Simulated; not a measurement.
# The cost of calculations on LiAlSi2H5

LiAlSi2H5 (SMILES [Li][SiH2][AlH][SiH2+]) has 9 atoms, and is taken here with a charge of +1 and with spin multiplicity 1. A geometry optimisation at the PBE0-D4/def2-TZVP level (155 basis functions) finished in 86 s, on 2 threads of an Arm Neoverse V2.

Neighbour distances at the start: Al–Si 2.40 to 2.48 Å, Li–Si 2.58 Å, Si–H 1.49 to 1.53 Å, Al–H 1.66 Å. Geometry optimisations, run with an electronic-structure code.
- r²SCAN (STO-3G, 37 functions; unrestricted): 76 s on 1 thread of an Arm Neoverse V2; energy −821.96552 hartree
- PBE0-D4 (def2-TZVP, 155 functions): 86 s on 2 threads of an Arm Neoverse V2; energy −831.34231 hartree

No ratio is drawn from the two times, since the runs differ in hardware and settings.

The PBE0-D4/def2-TZVP run was launched with `dft run in.yaml --threads 2 --pin off --events-out ev --progress --plain --max-ram 4352MiB`.

Each time is the wall time of a single run on a shared host, where other jobs can slow it. The program was a development build of December 2026, and later builds may differ in speed. Unless noted, its times include a search for a lower state from other starts. The results hold for the settings shown, and need not be converged.
